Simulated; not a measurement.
Timings for GeSiNH6Cl: LDA, CCSD(T) and more

GeSiNH6Cl (SMILES N[SiH2][GeH2][Cl]) has 10 atoms, and is taken here as neutral and with spin multiplicity 1. A run at the CCSD(T)/def2-TZVPP level (247 basis functions) took 2.3 min, on 4 threads of an Arm Neoverse V2.

Neighbour distances include: Ge–Cl 2.18 Å, Ge–Si 2.40 Å, Si–N 1.72 Å, Ge–H 1.54 Å. Single points, run with an electronic-structure code. Hardware for each run: 4 threads of an Arm Neoverse V2.

Method     Basis                       Energy (hartree)  Correlation energy (hartree)  HOMO–LUMO gap (eV)  Dipole (D)  Wall time  Notes
LDA        def2-TZVPP (247 functions)  −2878.87569       –                             4.36                –           1.2 s
revPBE-D4  def2-TZVPP (247 functions)  −2884.87196       –                             4.55                –           1.8 s
B97M-V     def2-TZVPP (247 functions)  −2884.58771       –                             5.06                –           8.0 s
r²SCAN-D4  def2-TZVPP (247 functions)  −2885.08065       –                             5.03                2.10        4.6 s      also forces
BHLYP-D4   def2-TZVPP (247 functions)  −2885.13510       –                             8.55                –           3.0 s
HSE06-D4   def2-TZVPP (247 functions)  −2884.56391       –                             5.77                –           3.2 s
PBE0-D4    def2-TZVPP (247 functions)  −2884.58144       –                             6.54                –           3.0 s
PBE-QIDH   def2-TZVPP (247 functions)  −2884.07272       –                             –                   –           4.8 s      20 frozen orbitals
MP2        def2-QZVPP (466 functions)  −2883.02961       −1.09556                      –                   –           20 s       20 frozen orbitals
RPA@PBE    def2-TZVPP (247 functions)  −2883.11409       −1.31492                      –                   –           4.0 s      20 frozen orbitals
CCSD(T)    def2-TZVPP (247 functions)  −2882.73430       −0.86717                      –                   –           2.3 min    20 frozen orbitals

On like hardware and at like settings, PBE-QIDH/def2-TZVPP took about 4.0 times as long as LDA/def2-TZVPP, RPA@PBE/def2-TZVPP about 3.3 times and CCSD(T)/def2-TZVPP about 120 times. No ratio to LDA/def2-TZVPP is drawn for r²SCAN-D4/def2-TZVPP or MP2/def2-QZVPP, since the runs differ in settings.

The CCSD(T)/def2-TZVPP run was launched with:
    dft run in.yaml --threads 4 --pin off --events-out ev --progress --plain --max-ram 10444MiB

Each time is the wall time of a single run on a host shared with other jobs, which makes it rough. The program was a development build of December 2026, and later builds may differ in speed. Unless noted, its times include a search for a lower state from other starts. The results hold for the settings shown, and need not be converged.
